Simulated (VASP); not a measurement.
# How long does r²SCAN take for Ga2S?

The system is a crystal of composition Ga2S. A run at the r²SCAN level (3 atoms, 10×10×8 k mesh) needed 9.4 min in VASP, with 1 MPI rank on a virtual AMD Turin. Every run below took under ten minutes.

Starting cell: 3 atoms, space group P6/mmm, edges of 4.928, 4.928 and 2.708 Å, angles of 90°, 90° and 120°, 18.98 Å³ per atom. Relaxation of cell and atoms, computed with VASP 6.6.1. Settings: plane waves to 600 eV with PAW (Ga_d, S); a 12×12×18 k mesh; no spin polarisation. PBE took 9.2 min with 1 MPI rank on an Intel Xeon 6975P-C (Granite Rapids). Result: relaxed volume 18.64 Å³/atom, no gap.

Another cell: 3 atoms, space group P6/mmm, edges of 4.058, 4.058 and 4.009 Å, angles of 90°, 90° and 120°, 19.06 Å³ per atom. Single point with forces, stress and fields on a grid, computed with VASP 6.6.1. Settings: plane waves to 550 eV with PAW (Ga_d, S); a 10×10×8 k mesh; no spin polarisation. r²SCAN took 9.4 min with 1 MPI rank on a virtual AMD Turin. Result: no gap, pressure 6.6 GPa.

The time of r²SCAN includes a first step with PBE, which took 90 s. A busy host probably lengthened the run of r²SCAN.

Each step of the r²SCAN run was launched with `mpirun -np 1 vasp_std > vasp.out`.

Each time is the wall time of a single run on a shared host, where other jobs can slow it. Results belong to these settings; their convergence is not shown here.
